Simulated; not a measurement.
# The cost of calculations on Ca31MoF64

The system is a supercell of composition Ca31MoF64. A run at the HSE06 level (96 atoms, 1×1×1 shifted k mesh) took 34 s, on one NVIDIA GB200 GPU and 8 threads of an Arm Neoverse V2. Every run below took under a minute.

Cell: 96 atoms, edges of 10.843 Å, angles of 90°, 13.28 Å³ per atom. Single point with forces, populations and analysis of states, computed with an electronic-structure code. Settings: plane waves to 420 eV with PAW; a 1×1×1 shifted k mesh; no spin polarisation; symmetry off. HSE06 took 34 s on one NVIDIA GB200 GPU and 8 threads of an Arm Neoverse V2. Result: gap 3.52 eV, largest force 0.090 eV/Å.

Starting cell: 96 atoms, edges of 10.843 Å, angles of 90°, 13.28 Å³ per atom. Its atoms' positions may differ from those above. Relaxation of the atoms, computed with an electronic-structure code. Further output: populations. Settings: plane waves to 420 eV with PAW; a 1×1×1 shifted k mesh; no spin polarisation; symmetry off. PBEsol took 4.4 s on one NVIDIA GB200 GPU and 8 threads of an Arm Neoverse V2. Result: gap 1.28 eV.

The HSE06 run was launched with `dft run in.yaml --threads 8 --pin off --max-ram 118750MiB --runs-dir r --events-out ev --progress --plain --backend cuda --devices 0, --max-vram 170GiB`.

Times are wall-clock times, each measured once on a host shared with other jobs, which makes it rough. Other jobs may have used the GPU too. The program was a development build of December 2026, and later builds may differ in speed. Gaps lie between the cell's highest filled and lowest empty level on the k mesh. The results hold for the settings shown, and need not be converged.
